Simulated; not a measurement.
# The cost of calculations on AlBNH3F

AlBNH3F (SMILES B[NH][Al+][F]) has 7 atoms, and is taken here with a charge of +1 and with spin multiplicity 1. A run at the r²SCAN-D4/def2-SVP level (75 basis functions) needed 0.92 s, on 1 thread of an Intel Xeon 6975P-C (Granite Rapids). Every run below took under ten seconds.

Neighbour distances include: Al–F 1.62 Å, Al–N 1.79 Å, B–N 1.42 Å, N–H 1.02 Å. Single points, run with an electronic-structure code. Each one ran with 1 thread of an Intel Xeon 6975P-C (Granite Rapids).

| Method | Basis | Energy (hartree) | HOMO–LUMO gap (eV) | Wall time | Notes |
| --- | --- | --- | --- | --- | --- |
| r²SCAN-D4 | def2-SVP (75 functions) | −423.14086 | 3.62 | 0.92 s | no search from other starts |
| HF | STO-3G (27 functions) | −416.83707 | – | 0.10 s |  |

No ratio is drawn from the two times, since the runs differ in settings.

The r²SCAN-D4/def2-SVP run was launched with `dft run input.yaml --threads 1 --pin off --max-ram 2610MiB --events-out events.jsonl --progress --plain --runs-dir runs`.

Each time is the wall time of a single run on a host shared with other jobs, which makes it rough. The program was a development build of December 2026, and later builds may differ in speed. Unless noted, its times include a search for a lower state from other starts. The results hold for the settings shown, and need not be converged.
